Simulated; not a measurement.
# Ti2Te2S at 2 levels of theory: results, times and hardware

The system is a crystal of composition Ti2Te2S. A run at the r²SCAN level (5 atoms, 12×12×12 k mesh) took 3.3 min, on 1 thread of an Intel Xeon at 2.5 GHz (Skylake/Cascade Lake).

Cell: 5 atoms, space group R-3m, edges of 10.653 Å, angles of 19.6°, 23.69 Å³ per atom. Single points with forces and stress, run with an electronic-structure code. Settings: a 12×12×12 k mesh; no spin polarisation. Each run used 1 thread of an Intel Xeon at 2.5 GHz (Skylake/Cascade Lake).

| Method | Basis | Gap (eV) | Pressure (GPa) | Largest force (eV/Å) | Wall time | Notes |
| --- | --- | --- | --- | --- | --- | --- |
| PBE | PAW, 420 eV | none | 0.0 | 0.001 | 6.0 min | also bands on a path, DOS, Bader charges, populations and fields on a grid |
| r²SCAN | PAW, 500 eV | none | −0.5 | 0.206 | 3.3 min |  |

No ratio is drawn from the two times, since the runs differ in settings.

The r²SCAN run was launched with `dft run input.yaml --threads 1 --pin off --max-ram 2560MiB --backend cpu --events-out ev --progress --plain --runs-dir out`.

Times are wall-clock times, each measured once on a shared host, where other jobs can slow it. The times of the program are those of a development build of December 2026. The results hold for the settings shown, and need not be converged.
